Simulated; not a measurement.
# What PBE0 and CCSD(T) cost for CH4AlGeIn

CH4AlGeIn has 8 atoms, and is taken here as neutral and with spin multiplicity 1. A run at the CCSD(T)/def2-SVP level (110 basis functions) took 14 s, on 2 threads of an Arm Neoverse V1. Every run below took under a minute.

Neighbour distances include: In–Al 2.97 Å, In–C 2.40 Å, Al–Ge 2.67 Å, Ge–C 1.89 Å. Single points, run with an electronic-structure code. Settings: core potential. Each run used 2 threads of an Arm Neoverse V1.
- PBE0 (def2-TZVPD, 226 functions; also forces): 13 s; energy −2549.66986 hartree, HOMO–LUMO gap 4.16 eV, dipole 2.03 D
- MP2 (def2-TZVPP, 227 functions; 19 frozen orbitals): 8.7 s; energy −2547.47375 hartree, correlation energy −0.78115 hartree
- CCSD(T) (def2-SVP, 110 functions; 19 frozen orbitals): 14 s; energy −2546.85744 hartree, correlation energy −0.56369 hartree

No ratio to PBE0/def2-TZVPD is drawn for MP2/def2-TZVPP or CCSD(T)/def2-SVP, since the runs differ in settings.

The CCSD(T)/def2-SVP run was launched with `dft run input.yaml --threads 2 --pin off --max-ram 4350MiB --events-out events.jsonl --progress --plain --runs-dir runs`.

Times are wall-clock times, each measured once on a host shared with other jobs, which makes it rough. The program was a development build of December 2026, and later builds may differ in speed. Unless noted, its times include a search for a lower state from other starts. Results belong to these settings; their convergence is not shown here.
